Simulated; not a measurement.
# What HF and r²SCAN cost for C2H5AlFLi

C2H5AlFLi (SMILES [Li][Al]([F])[CH2]C) has 10 atoms, and is taken here as neutral and with spin multiplicity 1. A run at the r²SCAN-D4/def2-SVP level (94 basis functions) took 2.0 s, on 2 threads of an Arm Neoverse V2. Every run below took under ten seconds.

Neighbour distances include: Al–F 1.68 Å, Al–C 2.05 Å, Li–Al 2.48 Å, C–C 1.54 Å. Single points, computed with an electronic-structure code. Hardware for each run: 2 threads of an Arm Neoverse V2.
- r²SCAN-D4 (def2-SVP, 94 functions; no search from other starts): 2.0 s; energy −428.72298 hartree
- HF (STO-3G, 34 functions): 0.12 s; energy −422.18176 hartree

No cost ratio is given, since the runs differ in settings.

The r²SCAN-D4/def2-SVP run was launched with `dft run input.yaml --threads 2 --pin off --max-ram 4350MiB --events-out events.jsonl --progress --plain --runs-dir runs`.

Times are wall-clock times, each measured once on a shared host, where other jobs can slow it. The program was a development build of December 2026, and later builds may differ in speed. Unless noted, its times include a search for a lower state from other starts. Results belong to these settings; their convergence is not shown here.
